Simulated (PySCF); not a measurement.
# Timings for CH7NO2Si2: WP04 and PBE0

CH7NO2Si2 (SMILES N[SiH2]C(=O)O[SiH3]) has 13 atoms, and is taken here as neutral and with spin multiplicity 1. A run at the PBE0/def2-SVP level (127 basis functions) took 5.3 s in PySCF, on 1 thread of an Arm Neoverse V1. Every run below took under a minute.

Neighbour distances include: Si–O 1.66 Å, Si–N 1.71 Å, Si–C 1.91 Å, C–O 1.21 to 1.34 Å. NMR calculation, computed with PySCF 2.14.0 (with in-house routines). Settings: pcSseg-1 (151 functions); density fitting; continuum solvent, chloroform. WP04 took 13 s on 1 thread of an Arm Neoverse V1. Result: mean C shielding −19.9 ppm, mean H shielding 28.76 ppm, HOMO–LUMO gap 5.58 eV.

The geometry is the same as above. Single point, run with PySCF 2.14.0 (with in-house routines). Settings: def2-SVP (127 functions); density fitting; continuum solvent, chloroform. PBE0 took 5.3 s on 1 thread of an Arm Neoverse V1. Result: energy −825.67301 hartree, HOMO–LUMO gap 6.68 eV, dipole 3.22 D.

Each time is the wall time of a single run on a host shared with other jobs, which makes it rough. Results belong to these settings; their convergence is not shown here.
